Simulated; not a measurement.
The cost of calculations on MgO2

MgO2 has 3 atoms, and is taken here with a charge of −2 and with spin multiplicity 1. A run at the B3LYP5/cc-pVTZ-DK level (94 basis functions) needed 0.70 s, on 4 threads of an Arm Neoverse V1.

Neighbour distances: Mg–O 1.84 Å. Single points, computed with an electronic-structure code. Each one ran with 4 threads of an Arm Neoverse V1.

Method          Basis                      Energy (hartree)  Wall time  Notes
HF              def2-TZVPP (94 functions)  −349.15758        0.20 s
B3LYP5          cc-pVTZ-DK (94 functions)  −350.76123        0.70 s     unrestricted; no search from other starts; also forces
r²SCAN0-D3(BJ)  cc-pVTZ (94 functions)     −350.28369        1.1 s      no search from other starts; also forces

No ratio to HF/def2-TZVPP is drawn for B3LYP5/cc-pVTZ-DK or r²SCAN0-D3(BJ)/cc-pVTZ, since the runs differ in settings.

The B3LYP5/cc-pVTZ-DK run was launched with:
    dft run in.yaml --threads 4 --pin off --events-out ev --progress --plain --max-ram 3916MiB

Each time is the wall time of a single run on a host shared with other jobs, which makes it rough. The times of the program are those of a development build of December 2026. Unless noted, its times include a search for a lower state from other starts. The results hold for the settings shown, and need not be converged.
